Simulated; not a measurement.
# C6H16MnN6 at 5 levels of theory: results, times and hardware

C6H16MnN6 has 29 atoms, and is taken here with a charge of +1 and with spin multiplicity 5, which need not be its ground state. A run at the HSE06-D4/def2-TZVP level (513 basis functions) finished in 8.0 s, on one NVIDIA H100 GPU and 2 threads of an AMD EPYC 7R13 (Zen 3), building on an earlier run. Every run below took under a minute.

Neighbour distances include: Mn–N 2.33 Å, Mn–C 2.17 Å, C–N 1.18 to 1.47 Å, C–C 1.53 Å. Single points, computed with an electronic-structure code. Settings: def2-TZVP (513 functions); unrestricted; no search from other starts; density fitting; started from an earlier run. Hardware for each run: one NVIDIA H100 GPU and 2 threads of an AMD EPYC 7R13 (Zen 3).

| Method | Energy (hartree) | Wall time |
| --- | --- | --- |
| PBE-D4 | −1716.92906 | 4.1 s |
| r²SCAN-D4 | −1717.50923 | 7.0 s |
| HSE06-D4 | −1716.92712 | 8.0 s |
| r²SCAN0-D4 | −1717.39129 | 10 s |
| r²SCANh-D4 | −1717.45987 | 8.5 s |

No ratio to PBE-D4 is drawn for the higher levels, because of a start from an earlier run. ⟨S²⟩ of the unrestricted determinant reaches 6.20, against 6.00 for a pure spin state.

The HSE06-D4 run was launched with `dft run in.yaml --threads 2 --pin off --events-out ev --progress --plain --max-ram 22528MiB --backend cuda --devices 0, --max-vram 18GiB`.

Times are wall-clock times, each measured once on a shared host, where other jobs can slow it. Other jobs may have used the GPU too. The times of the program are those of a development build of December 2026. Results belong to these settings; their convergence is not shown here.
